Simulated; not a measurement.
# Timings for CH4BN2: PBE, CCSD(T) and more

CH4BN2 has 8 atoms, and is taken here as neutral and with spin multiplicity 2. A run at the CCSD(T)/def2-SVP level (76 basis functions) took 16 s, on 1 thread of an Arm Neoverse V1. Every run below took under a minute.

Neighbour distances include: C–N 1.40 to 1.41 Å, B–N 1.46 Å, B–C 1.99 Å, N–H 1.01 Å. Single points, computed with an electronic-structure code. Settings: def2-SVP (76 functions); unrestricted. Each run used 1 thread of an Arm Neoverse V1.

| Method | Energy (hartree) | Correlation energy (hartree) | Wall time | Notes |
| --- | --- | --- | --- | --- |
| PBE | −174.48640 | – | 3.0 s |  |
| r²SCAN | −174.60485 | – | 6.6 s |  |
| HF | −173.62662 | – | 0.91 s |  |
| B3LYP | −174.70953 | – | 3.6 s |  |
| ωB97M-V | −174.63091 | – | 14 s |  |
| MP2 | −174.15238 | −0.52576 | 1.1 s | 4 frozen orbitals |
| CCSD(T) | −174.20613 | −0.57951 | 16 s | 4 frozen orbitals |

No ratio to PBE is drawn for the higher levels, because of different settings or searches for a lower state. MP2 gives 91 % of the correlation energy of CCSD(T).

The CCSD(T) run was launched with `dft run job.yaml --threads 1 --pin off --max-ram 3480MiB --events-out events.jsonl --progress --plain --runs-dir runs`.

Times are wall-clock times, each measured once on a host shared with other jobs, which makes it rough. The times of the program are those of a development build of December 2026. Unless noted, its times include a search for a lower state from other starts. Results belong to these settings; their convergence is not shown here.
